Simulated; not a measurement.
# The cost of calculations on In2NH5

In2NH5 has 8 atoms, and is taken here as neutral and with spin multiplicity 1. A run at the r²SCAN-D4/def2-SVP level (91 basis functions) needed 0.90 s, on 2 threads of an Intel Xeon 6975P-C (Granite Rapids). Every run below took under ten seconds.

Neighbour distances: N–H 1.01 to 1.02 Å. No bond of normal length joins its 5 pieces, which come within 2.06 Å. Single points, run with an electronic-structure code. Hardware for each run: 2 threads of an Intel Xeon 6975P-C (Granite Rapids).

| Method | Basis | Energy (hartree) | HOMO–LUMO gap (eV) | Wall time | Notes |
| --- | --- | --- | --- | --- | --- |
| r²SCAN-D4 | def2-SVP (91 functions) | −438.05142 | 2.70 | 0.90 s | no search from other starts; core potential |
| HF | STO-3G (64 functions) | −11422.12481 | – | 0.54 s |  |

No cost ratio is given, since the runs differ in settings.

The r²SCAN-D4/def2-SVP run was launched with `dft run input.yaml --threads 2 --pin off --max-ram 4350MiB --events-out events.jsonl --progress --plain --runs-dir runs`.

Times are wall-clock times, each measured once on a shared host, where other jobs can slow it. The program was a development build of December 2026, and later builds may differ in speed. Unless noted, its times include a search for a lower state from other starts. Results belong to these settings; their convergence is not shown here.
